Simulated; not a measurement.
# Timings for MgSi2H4ClF: r²SCAN, CCSD(T) and more

MgSi2H4ClF has 9 atoms, and is taken here as neutral and with spin multiplicity 1. A run at the CCSD(T)/def2-SVP level (106 basis functions) took 8.4 s, on 2 threads of an Intel Xeon at 2.7 GHz. Every run below took under a minute.

Neighbour distances include: Si–Cl 2.21 Å, Mg–Cl 2.59 Å, Si–Si 2.36 Å, Mg–Si 2.59 Å. Single points, computed with an electronic-structure code. Hardware for each run: 2 threads of an Intel Xeon at 2.7 GHz.

| Method | Basis | Energy (hartree) | Correlation energy (hartree) | HOMO–LUMO gap (eV) | Dipole (D) | Wall time | Notes |
| --- | --- | --- | --- | --- | --- | --- | --- |
| PBE0 | def2-TZVPD (243 functions) | −1341.11900 | – | 5.89 | 3.68 | 12 s | also forces |
| MP2 | def2-TZVPP (245 functions) | −1339.83321 | −0.88969 | – | – | 6.6 s | 17 frozen orbitals |
| CCSD(T) | def2-SVP (106 functions) | −1339.01083 | −0.62319 | – | – | 8.4 s | 17 frozen orbitals |

No ratio to PBE0/def2-TZVPD is drawn for MP2/def2-TZVPP or CCSD(T)/def2-SVP, since the runs differ in settings.

Another geometry was used too. Neighbour distances include: Si–Cl 2.08 Å, Mg–Cl 2.76 Å, Si–Si 2.32 Å, Mg–Si 2.47 Å. Single point, run with an electronic-structure code. Settings: def2-SVP (106 functions); no search from other starts. r²SCAN-D4 took 1.6 s on 2 threads of an Intel Xeon at 2.7 GHz. Result: energy −1341.00557 hartree.

The CCSD(T)/def2-SVP run was launched with `dft run input.yaml --threads 2 --pin off --max-ram 4350MiB --events-out events.jsonl --progress --plain --runs-dir runs`.

Times are wall-clock times, each measured once on a shared host, where other jobs can slow it. The times of the program are those of a development build of December 2026. Unless noted, its times include a search for a lower state from other starts. Results belong to these settings; their convergence is not shown here.
